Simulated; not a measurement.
# How long does B97 take for CH4ClNSeSi?

CH4ClNSeSi has 9 atoms, and is taken here with a charge of +1 and with spin multiplicity 2. A run at the B97/def2-TZVPP level (250 basis functions) finished in 7.5 s, on 4 threads of an AMD EPYC 9R45 (Zen 5).

Neighbour distances include: Si–Se 2.25 Å, Si–Cl 2.04 Å, Si–N 1.68 Å, Si–C 1.82 Å. Single points, run with an electronic-structure code. Settings: unrestricted. Each run used 4 threads of an AMD EPYC 9R45 (Zen 5).
- LDA (aug-cc-pVDZ, 172 functions; no search from other starts; also forces): 0.95 s; energy −3239.33391 hartree
- B97 (def2-TZVPP, 250 functions; density fitting): 7.5 s; energy −3246.05705 hartree

No ratio is drawn from the two times, since the runs differ in settings.

The B97/def2-TZVPP run was launched with `dft run in.yaml --threads 4 --pin off --events-out ev --progress --plain --max-ram 10444MiB`.

Each time is the wall time of a single run on a host shared with other jobs, which makes it rough. The program was a development build of December 2026, and later builds may differ in speed. Unless noted, its times include a search for a lower state from other starts. Results belong to these settings; their convergence is not shown here.
